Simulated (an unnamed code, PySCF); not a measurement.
# The cost of calculations on C2H7InS2

C2H7InS2 (SMILES C[CH2][In]([SH])[SH]) has 12 atoms, and is taken here as neutral and with spin multiplicity 1. A run at the CCSD(T)/def2-SVP level (125 basis functions) needed 7.5 s in the unnamed code, on 4 threads of an Intel Xeon Platinum 8375C (Ice Lake).

Neighbour distances include: In–S 2.39 to 2.40 Å, In–C 2.15 Å, C–C 1.52 Å, S–H 1.34 Å. Single points, computed with the unnamed code. Settings: core potential. Each one ran with 4 threads of an Intel Xeon Platinum 8375C (Ice Lake).

| Method | Basis | Energy (hartree) | Correlation energy (hartree) | HOMO–LUMO gap (eV) | Dipole (D) | Wall time | Notes |
| --- | --- | --- | --- | --- | --- | --- | --- |
| BLYP-D4 | def2-TZVPP (294 functions) | −1066.98937 | – | 4.09 | – | 2.6 s |  |
| revPBE-D4 | def2-TZVPP (294 functions) | −1066.97781 | – | 4.28 | – | 2.7 s |  |
| B97M-V | def2-TZVPP (294 functions) | −1066.87301 | – | 4.64 | – | 9.0 s |  |
| r²SCAN-D4 | def2-TZVPP (294 functions) | −1067.04095 | – | 4.75 | 2.71 | 4.9 s | also forces |
| HF | def2-mTZVPP (163 functions) | −1064.19108 | – | – | – | 4.0 s |  |
| HSE06-D4 | def2-TZVPP (294 functions) | −1066.68166 | – | 5.41 | – | 4.3 s |  |
| PBE0-D4 | def2-TZVPP (294 functions) | −1066.70334 | – | 6.17 | – | 3.8 s |  |
| r²SCAN0-D4 | def2-TZVPP (294 functions) | −1066.99271 | – | 6.48 | – | 6.0 s |  |
| PBE-QIDH | def2-TZVPP (294 functions) | −1066.30987 | – | – | – | 7.5 s | 16 frozen orbitals |
| MP2 | def2-TZVPP (294 functions) | −1065.20854 | −0.99882 | – | – | 4.8 s | 16 frozen orbitals |
| RPA@PBE | def2-TZVPP (294 functions) | −1065.75704 | −1.61524 | – | – | 6.5 s | 16 frozen orbitals |
| CCSD(T) | def2-SVP (125 functions) | −1064.56590 | −0.72770 | – | – | 7.5 s | 16 frozen orbitals |

At the same numerical settings on the same kind of machine, PBE-QIDH/def2-TZVPP took about 2.9 times as long as BLYP-D4/def2-TZVPP, MP2/def2-TZVPP about 1.9 times and RPA@PBE/def2-TZVPP about 2.5 times. No ratio to BLYP-D4/def2-TZVPP is drawn for r²SCAN-D4/def2-TZVPP or CCSD(T)/def2-SVP, since the runs differ in settings.

Another geometry was used too. Neighbour distances include: In–S 2.44 to 2.45 Å, In–C 2.28 Å, C–C 1.52 Å, S–H 1.32 to 1.33 Å. Single points, run with PySCF 2.14.0. Settings: def2-SVP (125 functions); core potential. Each one ran with 1 thread of an Arm Neoverse V1.

| Method | Energy (hartree) | Correlation energy (hartree) | HOMO–LUMO gap (eV) | Dipole (D) | Notes |
| --- | --- | --- | --- | --- | --- |
| BP86 | −1066.88971 | – | 3.73 | 2.71 | also forces |
| HF | −1063.83617 | – | 11.31 | 2.97 | also forces |
| PBE0 | −1066.31665 | – | 5.82 | 2.81 | also forces |
| CCSD | −1064.54137 | −0.70520 | – | – | 16 frozen orbitals |

At the same numerical settings on the same kind of machine, PBE0 took about as long as BP86. No ratio to BP86 is drawn for CCSD, since the runs differ in settings.

The CCSD(T)/def2-SVP run was launched with `dft run in.yaml --threads 4 --pin off --events-out ev --progress --plain --max-ram 10444MiB`.

Times are wall-clock times, each measured once on a shared host, where other jobs can slow it. The unnamed code was a development build of December 2026, and later builds may differ in speed. Unless noted, its times include a search for a lower state from other starts. The results hold for the settings shown, and need not be converged.
